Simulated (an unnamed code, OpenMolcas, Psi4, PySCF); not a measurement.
# CH4N2O at 13 levels of theory: results, times and hardware

CH4N2O has 8 atoms, and is taken here with a charge of −1 and with spin multiplicity 2.

Neighbour distances: C–O 1.21 Å, C–N 1.38 Å, N–H 1.01 Å. Single points, run with Psi4 1.11. Settings: def2-SVPD (115 functions); unrestricted.

| Method | Energy (hartree) | Correlation energy (hartree) | Wall time | Hardware | Notes |
| --- | --- | --- | --- | --- | --- |
| BLYP | −225.01233 | – | 40 s | 1 thread, Intel Xeon 6975P-C (Granite Rapids) | also forces |
| PBE | −224.82249 | – | 36 s | 1 thread, Intel Xeon 6975P-C (Granite Rapids) |  |
| TPSS | −225.09048 | – | 86 s | 1 thread, Intel Xeon 6975P-C (Granite Rapids) | also forces |
| r²SCAN | −224.94418 | – | 2.3 min | 1 thread, AMD EPYC 7R43 (Zen 3) | also forces |
| HF | −223.70730 | – | 1.8 min | 1 thread, Intel Xeon 6975P-C (Granite Rapids) |  |
| B3LYP | −225.07372 | – | 50 s | 1 thread, AMD EPYC 7R43 (Zen 3) |  |
| HSE06 | −224.83898 | – | 57 s | 1 thread, Intel Xeon 6975P-C (Granite Rapids) |  |
| ωB97M-V | −224.94014 | – | 9.8 min | 1 thread, AMD EPYC 7R43 (Zen 3) |  |
| B2PLYP | −224.82024 | – | 72 s | 1 thread, AMD EPYC 7R43 (Zen 3) | 4 frozen orbitals; density fitting for correlation |
| MP2 | −224.40608 | −0.69878 | 2.2 min | 1 thread, Intel Xeon 6975P-C (Granite Rapids) | 4 frozen orbitals |
| MP3 | −224.41810 | −0.71081 | 3.6 min | 1 thread, AMD EPYC 7R43 (Zen 3) | 4 frozen orbitals |

With matching settings and hardware, TPSS took about 2.1 times as long as BLYP. No ratio to BLYP is drawn for the other higher levels, since the runs differ in hardware or settings. The highest filled level lies above zero in at least one run, where the extra charge is then held only by the finite basis.

The geometry is the same as above. Single points, computed with the unnamed code. Settings: def2-SVPD (115 functions); unrestricted. Each one ran with 1 thread of an Arm Neoverse V2.

| Method | Energy (hartree) | Correlation energy (hartree) | Notes |
| --- | --- | --- | --- |
| PBE | −224.82249 | – |  |
| r²SCAN | −224.94418 | – |  |
| HF | −223.75072 | – |  |
| PBE0 | −224.81876 | – |  |
| MP2 | −224.44832 | −0.69760 | 4 frozen orbitals |
| CCSD(T) | −224.49645 | −0.74573 | 4 frozen orbitals |

No ratio to PBE is drawn for the higher levels, because of different settings or searches for a lower state. The highest filled level lies above zero in at least one run, where the extra charge is then held only by the finite basis. MP2 gives 94 % of the correlation energy of CCSD(T).

The geometry is the same as above. Single points, run with PySCF 2.14.0. Settings: def2-SVPD (115 functions); unrestricted.

| Method | Energy (hartree) | Hardware | Notes |
| --- | --- | --- | --- |
| PBE | −224.82249 | 1 thread, Arm Neoverse V2 |  |
| r²SCAN | −224.94417 | 1 thread, Arm Neoverse V2 |  |
| B3LYP | −225.07372 | 1 thread, Arm Neoverse V1 |  |
| B2PLYP | −224.85564 | 1 thread, Arm Neoverse V1 | 4 frozen orbitals |

The highest filled level lies above zero in at least one run, where the extra charge is then held only by the finite basis.

The geometry is the same as above. Single points, computed with OpenMolcas 26.06. Settings: def2-SVPD (115 functions); unrestricted. Each run used 1 thread of an Arm Neoverse V2.

| Method | Energy (hartree) |
| --- | --- |
| PBE | −224.82249 |
| r²SCAN | −224.94417 |
| HF | −223.75072 |
| PBE0 | −224.81876 |

The highest filled level lies above zero in at least one run, where the extra charge is then held only by the finite basis.

The CCSD(T) run was launched with `dft run job.yaml --threads 1 --pin off --max-ram 3480MiB --events-out events.jsonl --progress --plain --runs-dir runs`.

Each time is the wall time of a single run on a host shared with other jobs, which makes it rough. The results hold for the settings shown, and need not be converged.
